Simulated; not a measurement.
# Timings for BeSe: PBE, full CI and more

BeSe has 2 atoms, and is taken here with a charge of +1 and with spin multiplicity 4, which need not be its ground state. A run at the full CI/cc-pVDZ level (41 basis functions) finished in 2.4 min, on 1 thread of an Arm Neoverse V1.

Neighbour distances: Be–Se 2.34 Å. The geometry need not be a minimum. Single points, run with an electronic-structure code.

| Method | Basis | Energy (hartree) | Correlation energy (hartree) | Wall time | Hardware | Notes |
| --- | --- | --- | --- | --- | --- | --- |
| PBE | cc-pVDZ (41 functions) | −2415.47310 | – | 1.1 s | 1 thread, Arm Neoverse V1 | unrestricted |
| r²SCAN | cc-pVDZ (41 functions) | −2415.84595 | – | 2.9 s | 1 thread, Arm Neoverse V1 | unrestricted |
| HF | cc-pVDZ (41 functions) | −2414.13594 | – | 0.51 s | 1 thread, Arm Neoverse V1 | unrestricted |
| B3LYP | cc-pVDZ (41 functions) | −2415.90732 | – | 1.4 s | 1 thread, Arm Neoverse V1 | unrestricted |
| HSE06 | cc-pVDZ (41 functions) | −2415.56103 | – | 1.7 s | 1 thread, Arm Neoverse V1 | unrestricted |
| ωB97M-V | cc-pVDZ (41 functions) | −2415.72722 | – | 7.0 s | 1 thread, Arm Neoverse V1 | unrestricted |
| B2PLYP | cc-pVDZ (41 functions) | −2415.42988 | – | 2.0 s | 1 thread, Arm Neoverse V1 | 15 frozen orbitals; unrestricted |
| MP2 | cc-pVDZ (41 functions) | −2414.21571 | −0.07977 | 0.84 s | 1 thread, AMD EPYC 7B13 (Zen 3) | 15 frozen orbitals; unrestricted; also forces |
| RPA@PBE | cc-pVDZ (41 functions) | −2414.30235 | −0.18163 | 1.4 s | 1 thread, Arm Neoverse V1 | 15 frozen orbitals; unrestricted |
| MRCISD+Q(5,5) | cc-pVDZ (41 functions) | −2414.23850 | – | 1.6 s | 1 thread, AMD EPYC 7B13 (Zen 3) | frozen core; restricted open-shell |
| CCSD(T) | cc-pVDZ (41 functions) | −2414.23797 | −0.10202 | 1.5 s | 1 thread, Arm Neoverse V1 | 15 frozen orbitals; unrestricted |
| CCSDT | STO-3G (23 functions) | −2387.76690 | −0.01755 | 0.72 s | 1 thread, AMD EPYC 7B13 (Zen 3) | 15 frozen orbitals; unrestricted |
| CCSDT(Q) | cc-pVDZ (41 functions) | −2414.23870 | −0.10275 | 4.8 s | 1 thread, Arm Neoverse V1 | 15 frozen orbitals; unrestricted |
| full CI | cc-pVDZ (41 functions) | −2414.23839 | – | 2.4 min | 1 thread, Arm Neoverse V1 | 15 frozen orbitals; restricted open-shell |

No ratio to PBE/cc-pVDZ is drawn for the higher levels, because of different hardware or settings or searches for a lower state. CCSDT(Q)/cc-pVDZ lies 0.73 millihartree below CCSD(T)/cc-pVDZ.

The full CI/cc-pVDZ run was launched with `dft run in.yaml --threads 1 --pin off --events-out ev --progress --plain --max-ram 2393MiB`.

Each time is the wall time of a single run on a host shared with other jobs, which makes it rough. The program was a development build of December 2026, and later builds may differ in speed. Unless noted, its times include a search for a lower state from other starts. The results hold for the settings shown, and need not be converged.
